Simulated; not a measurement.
What r²SCAN and CCSD(T) cost for C3H8Cl2Si2

C3H8Cl2Si2 (SMILES CC([SiH3])=C(Cl)[SiH2]Cl) has 15 atoms, and is taken here as neutral and with spin multiplicity 1. A run at the CCSD(T)/def2-SVP level (154 basis functions) finished in 36 s, on 4 threads of an Arm Neoverse V1. Every run below took under a minute.

Neighbour distances include: Si–Cl 2.09 Å, C–Cl 1.78 Å, Si–C 1.89 to 1.90 Å, C–C 1.36 to 1.51 Å. Single points, computed with an electronic-structure code. Each one ran with 4 threads of an Arm Neoverse V1.

Method   Basis                       Energy (hartree)  Correlation energy (hartree)  Wall time  Notes
MP2      def2-TZVPP (373 functions)  −1616.36673       −1.12616                      22 s       23 frozen orbitals
CCSD(T)  def2-SVP (154 functions)    −1615.58201       −0.99136                      36 s       23 frozen orbitals

No cost ratio is given, since the runs differ in settings.

Another geometry was used too. Neighbour distances include: Si–Cl 2.01 Å, C–Cl 1.76 Å, Si–C 1.89 to 1.90 Å, C–C 1.33 to 1.50 Å. Single point, computed with an electronic-structure code. Settings: def2-SVP (154 functions); no search from other starts. r²SCAN-D4 took 2.6 s on 4 threads of an Arm Neoverse V1. Result: energy −1617.80275 hartree.

The CCSD(T)/def2-SVP run was launched with:
    dft run input.yaml --threads 4 --pin off --max-ram 7830MiB --events-out events.jsonl --progress --plain --runs-dir runs

Each time is the wall time of a single run on a host shared with other jobs, which makes it rough. The times of the program are those of a development build of December 2026. Unless noted, its times include a search for a lower state from other starts. Results belong to these settings; their convergence is not shown here.
